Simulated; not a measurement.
# How long does CCSD(T) take for BH4Br?

BH4Br (SMILES B.Br) has 6 atoms, and is taken here as neutral and with spin multiplicity 1. A run at the CCSD(T)/def2-SVPD level (93 basis functions) finished in 13 s, on 1 thread of an Intel Xeon at 2.5 GHz (Skylake/Cascade Lake).

Neighbour distances: Br–H 1.40 Å, B–H 1.19 Å. No bond of normal length joins HBr and BH3, which come within 1.87 Å. Single points, computed with an electronic-structure code. Settings: def2-SVPD (93 functions). Each run used 1 thread of an Intel Xeon at 2.5 GHz (Skylake/Cascade Lake).

| Method | Energy (hartree) | Correlation energy (hartree) | Wall time | Notes |
| --- | --- | --- | --- | --- |
| PBE | −2600.57524 | – | 2.1 s |  |
| SVWN5 | −2597.12553 | – | 1.5 s |  |
| B97M-V | −2600.56894 | – | 9.0 s |  |
| HF | −2599.04926 | – | 1.5 s |  |
| B3LYP | −2601.06358 | – | 3.3 s |  |
| CAM-B3LYP-D3(BJ) | −2601.12823 | – | 3.9 s |  |
| ωB97M-V | −2600.84535 | – | 9.9 s |  |
| B2PLYP | −2600.58836 | – | 6.0 s | 10 frozen orbitals |
| MP2 | −2599.39922 | −0.34994 | 3.3 s | 10 frozen orbitals |
| RPA@PBE | −2599.61130 | −0.57950 | 5.7 s | 10 frozen orbitals |
| CCSD(T) | −2599.43705 | −0.38777 | 13 s | 10 frozen orbitals |

At the same numerical settings on the same kind of machine, ωB97M-V took about 4.7 times as long as PBE, B2PLYP about 2.8 times and RPA@PBE about 2.7 times. No ratio to PBE is drawn for MP2 or CCSD(T), because of different settings or possibly different loads on the hosts. MP2 gives 90 % of the correlation energy of CCSD(T).

The CCSD(T) run was launched with `dft run job.yaml --threads 1 --pin off --max-ram 2610MiB --events-out events.jsonl --progress --plain --runs-dir runs`.

Each time is the wall time of a single run on a host shared with other jobs, which makes it rough. The times of the program are those of a development build of December 2026. Unless noted, its times include a search for a lower state from other starts. The results hold for the settings shown, and need not be converged.
